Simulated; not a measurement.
# Timings for BeZn7O8: PBE, r²SCAN and more

The system is a crystal of composition BeZn7O8. A relaxation of cell and atoms at the r²SCAN level (16 atoms, 4×4×4 k mesh) needed 60 s, on 8 threads of an Intel Xeon Platinum 8488C (Sapphire Rapids). Every run below took under five minutes.

Starting cell: 16 atoms, space group Cm, edges of 6.012, 6.012 and 6.362 Å, angles of 105.3°, 105.3° and 116.1°, 11.18 Å³ per atom. Relaxations of cell and atoms, computed with an electronic-structure code. Settings: a 4×4×4 k mesh; no spin polarisation. Each one ran with 8 threads of an Intel Xeon Platinum 8488C (Sapphire Rapids).

| Method | Basis | Relaxed volume (Å³/atom) | Gap (eV) | Wall time |
| --- | --- | --- | --- | --- |
| LDA | PAW (an earlier set), 420 eV | 10.65 | 1.19 | 29 s |
| PBE | PAW (an earlier set), 420 eV | 11.52 | 1.11 | 26 s |
| r²SCAN | PAW, 500 eV | 11.07 | 1.63 | 60 s |

No ratio to PBE is drawn for r²SCAN, since the runs differ in settings.

The r²SCAN run was launched with `dft run input.yaml --threads 8 --pin off --max-ram 22528MiB --backend cpu --events-out ev --progress --plain --runs-dir out`.

Times are wall-clock times, each measured once on a host shared with other jobs, which makes it rough. The times of the program are those of a development build of December 2026. Gaps are read on the k mesh, which can miss the band edges. Results belong to these settings; their convergence is not shown here.
